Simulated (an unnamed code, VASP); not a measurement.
The cost of calculations on RuAsP

The system is a crystal of composition RuAsP. A relaxation of cell and atoms at the r²SCAN+rVV10 level (6 atoms, 8×6×4 k mesh) needed 1.7 h in VASP, with 1 MPI rank on an AMD EPYC (Zen 5).

Starting cell: 6 atoms, space group Pmmn, edges of 2.924, 4.179 and 8.027 Å, angles of 90°, 16.35 Å³ per atom. Relaxation of cell and atoms, run with VASP 6.6.1. Settings: plane waves to 550 eV with PAW (As, P, Ru_pv); an 8×6×4 k mesh; no spin polarisation. r²SCAN+rVV10 took 1.7 h with 1 MPI rank on an AMD EPYC (Zen 5). Result: relaxed volume 16.82 Å³/atom, no gap.

The time of r²SCAN+rVV10 includes a first relaxation with PBE, which took 18 min.

Starting cell: 6 atoms, space group Pmmn, edges of 3.211, 3.699 and 8.102 Å, angles of 90°, 16.04 Å³ per atom. Relaxation of cell and atoms, computed with the unnamed code. Settings: plane waves to 420 eV with PAW; a 6×6×4 k mesh; no spin polarisation; PBEsol. Result: relaxed volume 16.35 Å³/atom, no gap.

Each step of the r²SCAN+rVV10 run was launched with:
    mpirun -np 1 vasp_std > vasp.out

Times are wall-clock times, each measured once on a host shared with other jobs, which makes it rough. Results belong to these settings; their convergence is not shown here.
